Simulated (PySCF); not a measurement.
What PBE and B3LYP cost for C3H8O2Si

C3H8O2Si (SMILES OCC=CO[SiH3]) has 14 atoms, and is taken here as neutral and with spin multiplicity 1. An NMR calculation at the B3LYP/pcSseg-1 level (149 basis functions) took 21 s in PySCF, on 1 thread of an Intel Xeon Platinum 8259CL (Cascade Lake).

Neighbour distances include: Si–O 1.68 Å, C–O 1.35 to 1.41 Å, C–C 1.34 to 1.49 Å, Si–H 1.48 to 1.49 Å. NMR calculations, run with PySCF 2.14.0 (with in-house routines). Settings: pcSseg-1 (149 functions); density fitting.

Method  Mean C shielding (ppm)  Mean H shielding (ppm)  HOMO–LUMO gap (eV)  Wall time  Hardware
BLYP    66.5                    27.11                   4.74                29 s       1 thread, Intel Xeon Platinum 8259CL (Cascade Lake)
PBE     72.3                    26.88                   4.71                35 s       1 thread, Intel Xeon Platinum 8259CL (Cascade Lake)
B3LYP   70.2                    27.19                   6.43                21 s       1 thread, Intel Xeon Platinum 8259CL (Cascade Lake)
PBE0    76.5                    27.02                   6.85                14 s       1 thread, Arm Neoverse V1

On like hardware and at like settings, B3LYP took about 0.59 times as long as PBE. A ratio under one can come from fewer iterations or a quieter host. No ratio to PBE is drawn for PBE0, since the runs differ in hardware.

Each time is the wall time of a single run on a shared host, where other jobs can slow it. Results belong to these settings; their convergence is not shown here.
